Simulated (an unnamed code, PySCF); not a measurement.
C5H6Se: results and run times by method

C5H6Se (SMILES C#CCC(C)=[Se]) has 12 atoms, and is taken here as neutral and with spin multiplicity 1. A run at the CCSD(T)/def2-SVP level (132 basis functions) took 26 s in the unnamed code, on 4 threads of an Arm Neoverse V1.

Neighbour distances: C–Se 1.77 Å, C–C 1.21 to 1.52 Å, C–H 1.07 to 1.11 Å. Single points, run with the unnamed code. Hardware for each run: 4 threads of an Arm Neoverse V1.

Method   Basis                       Energy (hartree)  Correlation energy (hartree)  Wall time  Notes
MP2      def2-TZVPP (287 functions)  −2593.72595       −1.07406                      8.1 s      14 frozen orbitals
CCSD(T)  def2-SVP (132 functions)    −2593.11942       −0.97841                      26 s       14 frozen orbitals

No cost ratio is given, since the runs differ in settings.

Another geometry was used too. Neighbour distances: C–Se 1.77 Å, C–C 1.20 to 1.50 Å, C–H 1.05 to 1.10 Å. TDDFT calculation with polarisability, computed with PySCF 2.14.0 (with in-house routines). Settings: aug-cc-pVDZ (205 functions); density fitting; continuum solvent, methanol; mPW1PW91 (6 singlets and 5 triplets). Result: lowest singlet excitation 2.33 eV, HOMO–LUMO gap 3.96 eV.

Neighbour distances: C–Se 1.77 Å, C–C 1.20 to 1.50 Å, C–H 1.05 to 1.10 Å. Single point, run with the unnamed code. Settings: def2-SVP (132 functions); no search from other starts. r²SCAN-D4 took 1.9 s on 4 threads of an Arm Neoverse V1. Result: energy −2595.03601 hartree.

The CCSD(T)/def2-SVP run was launched with:
    dft run input.yaml --threads 4 --pin off --max-ram 7830MiB --events-out events.jsonl --progress --plain --runs-dir runs

Times are wall-clock times, each measured once on a shared host, where other jobs can slow it. The times of the unnamed code are those of a development build of December 2026. Unless noted, its times include a search for a lower state from other starts. Results belong to these settings; their convergence is not shown here.
